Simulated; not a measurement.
# How long does CCSD(T) take for C6H9NSi?

C6H9NSi (SMILES C=Cc1cc([SiH3])c[nH]1) has 17 atoms, and is taken here as neutral and with spin multiplicity 1. A run at the CCSD(T)/def2-SVP level (161 basis functions) took 99 s, on 2 threads of an Arm Neoverse V2.

Neighbour distances include: Si–C 1.86 Å, C–N 1.37 to 1.38 Å, C–C 1.34 to 1.45 Å, Si–H 1.49 Å. Single points, computed with an electronic-structure code. Hardware for each run: 2 threads of an Arm Neoverse V2.

| Method | Basis | Energy (hartree) | Correlation energy (hartree) | Wall time | Notes |
| --- | --- | --- | --- | --- | --- |
| MP2 | def2-TZVPP (385 functions) | −577.20271 | −1.28873 | 26 s | 12 frozen orbitals |
| CCSD(T) | def2-SVP (161 functions) | −576.66445 | −1.16578 | 99 s | 12 frozen orbitals |

No cost ratio is given, since the runs differ in settings.

Another geometry was used too. Neighbour distances include: Si–C 1.87 Å, C–N 1.35 to 1.37 Å, C–C 1.33 to 1.44 Å, Si–H 1.46 to 1.47 Å. Single point, computed with an electronic-structure code. Settings: def2-SVP (161 functions); no search from other starts. r²SCAN-D4 took 4.5 s on 2 threads of an Arm Neoverse V2. Result: energy −577.77529 hartree, HOMO–LUMO gap 3.82 eV.

The CCSD(T)/def2-SVP run was launched with `dft run input.yaml --threads 2 --pin off --max-ram 5220MiB --events-out events.jsonl --progress --plain --runs-dir runs`.

Each time is the wall time of a single run on a shared host, where other jobs can slow it. The times of the program are those of a development build of December 2026. Unless noted, its times include a search for a lower state from other starts. Results belong to these settings; their convergence is not shown here.
